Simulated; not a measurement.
# What PBE and PBE0 cost for C10H10CoI2N2

C10H10CoI2N2 has 25 atoms, and is taken here with a charge of +1 and with spin multiplicity 1. A run at the PBE0-D4/def2-TZVP level (577 basis functions) took 9.0 s, on one NVIDIA H100 GPU and 2 threads of an AMD EPYC 7R13 (Zen 3). Every run below took under a minute.

Neighbour distances include: Co–I 2.54 Å, Co–N 2.00 Å, C–N 1.35 Å, C–C 1.39 to 1.40 Å. Single points, computed with an electronic-structure code. Settings: def2-TZVP (577 functions); no search from other starts; density fitting; core potential. Each one ran with one NVIDIA H100 GPU and 2 threads of an AMD EPYC 7R13 (Zen 3).
- PBE-D4 (started from an earlier run): 7.5 s; energy −2474.00127 hartree, HOMO–LUMO gap 0.07 eV
- B97M-V (started from an earlier run): 8.5 s; energy −2474.50882 hartree, HOMO–LUMO gap 0.72 eV
- r²SCAN-D4 (started from an earlier run): 8.5 s; energy −2474.78289 hartree, HOMO–LUMO gap 0.47 eV
- BHLYP-D4 (started from an earlier run): 14 s; energy −2474.36105 hartree, HOMO–LUMO gap 4.10 eV
- PBE0-D4: 9.0 s; energy −2474.03256 hartree, HOMO–LUMO gap 2.36 eV
- ωB97M-V (started from an earlier run): 16 s; energy −2474.49356 hartree, HOMO–LUMO gap 6.20 eV

No ratio to PBE-D4 is drawn for the higher levels, because of different settings or a start from an earlier run.

The PBE0-D4 run was launched with `dft run in.yaml --threads 2 --pin off --events-out ev --progress --plain --max-ram 32768MiB --backend cuda --devices 0, --max-vram 18GiB`.

Each time is the wall time of a single run on a shared host, where other jobs can slow it. Other jobs may have used the GPU too. The program was a development build of December 2026, and later builds may differ in speed. Results belong to these settings; their convergence is not shown here.
